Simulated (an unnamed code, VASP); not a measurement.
# Rb2PdC2 at 2 levels of theory: results, times and hardware

The system is a crystal of composition Rb2PdC2. A relaxation of cell and atoms at the r²SCAN+rVV10 level (5 atoms, 12×12×12 k mesh) needed 4.0 min in the unnamed code, on 2 threads of an AMD EPYC 7R13 (Zen 3).

Starting cell: 5 atoms, space group Immm, edges of 11.007 Å, angles of 165.3°, 165.5° and 20.7°, 16.93 Å³ per atom. Relaxation of cell and atoms, run with the unnamed code. Further output: fields on a grid. Settings: plane waves to 500 eV with PAW; a 12×12×12 k mesh; no spin polarisation. r²SCAN+rVV10 took 4.0 min on 2 threads of an AMD EPYC 7R13 (Zen 3). Result: relaxed volume 17.43 Å³/atom, no gap.

The cell is the same as at the start above. Single point with forces and stress, run with VASP 6.6.1. Settings: plane waves to 600 eV with PAW (C, Pd, Rb_sv); a 6×6×6 k mesh; no spin polarisation; PBEsol. Result: no gap, pressure 0.4 GPa, largest force 0.007 eV/Å.

The r²SCAN+rVV10 run was launched with `dft run input.yaml --threads 2 --pin off --max-ram 29491MiB --backend cpu --events-out ev --progress --plain --runs-dir out`.

Times are wall-clock times, each measured once on a shared host, where other jobs can slow it. The times of the unnamed code are those of a development build of December 2026. The 6×6×6 mesh is coarse. The results hold for the settings shown, and need not be converged.
